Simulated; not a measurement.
# AlSi2NH at 2 levels of theory: results, times and hardware

AlSi2NH has 5 atoms, and is taken here with a charge of −1 and with spin multiplicity 3, which need not be its ground state. A run at the r²SCAN-D4/def2-SVPD level (100 basis functions) finished in 6.0 s, on 1 thread of an Intel Xeon at 2.7 GHz. Every run below took under ten seconds.

Neighbour distances: Si–Si 2.29 Å, Al–Si 2.50 Å, Si–N 1.67 Å, Al–N 1.80 Å. No bond of normal length joins AlSi2N and H, which come within 2.13 Å. Single points, computed with an electronic-structure code. Settings: unrestricted. Hardware for each run: 1 thread of an Intel Xeon at 2.7 GHz.

| Method | Basis | Energy (hartree) | Wall time | Notes |
| --- | --- | --- | --- | --- |
| r²SCAN-D4 | def2-SVPD (100 functions) | −876.29914 | 6.0 s | no search from other starts |
| HF | STO-3G (33 functions) | −864.12804 | 2.2 s |  |

No ratio is drawn from the two times, since the runs differ in settings. ⟨S²⟩ of the unrestricted determinant reaches 3.26, against 2.00 for a pure spin state.

The r²SCAN-D4/def2-SVPD run was launched with `dft run input.yaml --threads 1 --pin off --max-ram 2610MiB --events-out events.jsonl --progress --plain --runs-dir runs`.

Each time is the wall time of a single run on a shared host, where other jobs can slow it. The times of the program are those of a development build of December 2026. Unless noted, its times include a search for a lower state from other starts. Results belong to these settings; their convergence is not shown here.
